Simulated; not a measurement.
# Timings for C3H6N2O: CAM-B3LYP and ωB97M-V

C3H6N2O has 12 atoms, and is taken here with a charge of +1 and with spin multiplicity 2. A run at the ωB97M-V/def2-SVPD level (171 basis functions) finished in 32 s, on 4 threads of an Intel Xeon Platinum 8259CL (Cascade Lake).

Neighbour distances include: C–O 1.40 to 1.41 Å, C–N 1.27 to 1.44 Å, C–C 1.51 Å, N–H 1.01 to 1.02 Å. Single points, run with an electronic-structure code. Settings: unrestricted. Each run used 4 threads of an Intel Xeon Platinum 8259CL (Cascade Lake).

| Method | Basis | Energy (hartree) | Wall time | Notes |
| --- | --- | --- | --- | --- |
| CAM-B3LYP-D4 | def2-TZVP (222 functions) | −302.28853 | 6.0 s | no search from other starts |
| ωB97M-V | def2-SVPD (171 functions) | −301.98059 | 32 s | also forces |

No ratio is drawn from the two times, since the runs differ in settings.

The ωB97M-V/def2-SVPD run was launched with `dft run in.yaml --threads 4 --pin off --events-out ev --progress --plain --max-ram 10444MiB`.

Times are wall-clock times, each measured once on a host shared with other jobs, which makes it rough. The times of the program are those of a development build of December 2026. Unless noted, its times include a search for a lower state from other starts. The results hold for the settings shown, and need not be converged.
